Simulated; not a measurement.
What r²SCAN and CCSD(T) cost for C3H5GeNSi

C3H5GeNSi (SMILES C#C[SiH2][GeH2][C]#N) has 11 atoms, and is taken here as neutral and with spin multiplicity 1. A run at the CCSD(T)/def2-SVP level (131 basis functions) finished in 39 s, on 2 threads of an AMD EPYC 7R43 (Zen 3). Every run below took under a minute.

Neighbour distances include: Ge–Si 2.38 Å, Ge–C 1.93 Å, Si–C 1.83 Å, C–N 1.17 Å. Single points, run with an electronic-structure code. Each run used 2 threads of an AMD EPYC 7R43 (Zen 3).

Method   Basis                       Energy (hartree)  Correlation energy (hartree)  Wall time  Notes
MP2      def2-TZVPP (284 functions)  −2536.29575       −1.01184                      19 s       18 frozen orbitals
CCSD(T)  def2-SVP (131 functions)    −2535.64241       −0.92462                      39 s       18 frozen orbitals

No cost ratio is given, since the runs differ in settings.

Another geometry was used too. Neighbour distances include: Ge–Si 2.35 Å, Ge–C 1.91 Å, Si–C 1.85 Å, C–N 1.15 Å. Single point, computed with an electronic-structure code. Settings: def2-SVP (131 functions); no search from other starts. r²SCAN-D4 took 3.6 s on 2 threads of an AMD EPYC 7R43 (Zen 3). Result: energy −2537.87309 hartree, HOMO–LUMO gap 6.07 eV.

The CCSD(T)/def2-SVP run was launched with:
    dft run input.yaml --threads 2 --pin off --max-ram 5220MiB --events-out events.jsonl --progress --plain --runs-dir runs

Times are wall-clock times, each measured once on a host shared with other jobs, which makes it rough. The program was a development build of December 2026, and later builds may differ in speed. Unless noted, its times include a search for a lower state from other starts. The results hold for the settings shown, and need not be converged.
